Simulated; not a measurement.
The cost of calculations on Ti3H2

Ti3H2 has 5 atoms, and is taken here with a charge of +1 and with spin multiplicity 2. A run at the PBE0-D4/def2-TZVP level (147 basis functions) took 13 s, on 4 threads of an Arm Neoverse V1, building on an earlier run. Every run below took under a minute.

Neighbour distances: Ti–Ti 2.25 to 2.56 Å, Ti–H 1.86 to 1.92 Å. Single points, computed with an electronic-structure code. Settings: def2-TZVP (147 functions); unrestricted; no search from other starts; started from an earlier run. Each run used 4 threads of an Arm Neoverse V1.

Method     Energy (hartree)  Wall time
PBE-D4     −2548.57975       6.5 s
r²SCAN-D4  −2549.12302       33 s
PBE0-D4    −2548.58267       13 s

No ratio to PBE-D4 is drawn for r²SCAN-D4 or PBE0-D4, because of a start from an earlier run. ⟨S²⟩ of the unrestricted determinant reaches 2.79, against 0.75 for a pure spin state.

The PBE0-D4 run was launched with:
    dft run in.yaml --threads 4 --pin off --events-out ev --progress --plain --max-ram 3916MiB

Times are wall-clock times, each measured once on a shared host, where other jobs can slow it. The program was a development build of December 2026, and later builds may differ in speed. Results belong to these settings; their convergence is not shown here.
